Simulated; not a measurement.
# How long does CCSD(T) take for C2H2Li?

C2H2Li has 5 atoms, and is taken here with a charge of +1 and with spin multiplicity 1. A run at the CCSD(T)/def2-TZVPP level (109 basis functions) took 1.1 s, on 2 threads of an AMD EPYC 9R45 (Zen 5).

Neighbour distances: C–C 1.24 Å, Li–C 2.05 Å, C–H 1.08 to 1.28 Å. Single points, computed with an electronic-structure code. Settings: def2-TZVPP (109 functions). Hardware for each run: 2 threads of an AMD EPYC 9R45 (Zen 5).

| Method | Energy (hartree) | Correlation energy (hartree) | HOMO–LUMO gap (eV) | Wall time | Notes |
| --- | --- | --- | --- | --- | --- |
| PBE-D4 | −84.50425 | – | – | 0.30 s |  |
| r²SCAN-D4 | −84.58020 | – | – | 0.55 s |  |
| B3LYP-D4 | −84.64586 | – | – | 0.40 s |  |
| PBE0-D4 | −84.51523 | – | 8.61 | 0.35 s |  |
| ωB97M-V | −84.59631 | – | – | 1.1 s |  |
| CCSD(T) | −84.44878 | −0.36709 | – | 1.1 s | 2 frozen orbitals |

With matching settings and hardware, CCSD(T) took about as long as ωB97M-V.

The CCSD(T) run was launched with `dft run in.yaml --threads 2 --pin off --events-out ev --progress --plain --max-ram 4352MiB`.

Each time is the wall time of a single run on a shared host, where other jobs can slow it. The program was a development build of December 2026, and later builds may differ in speed. Unless noted, its times include a search for a lower state from other starts. The results hold for the settings shown, and need not be converged.
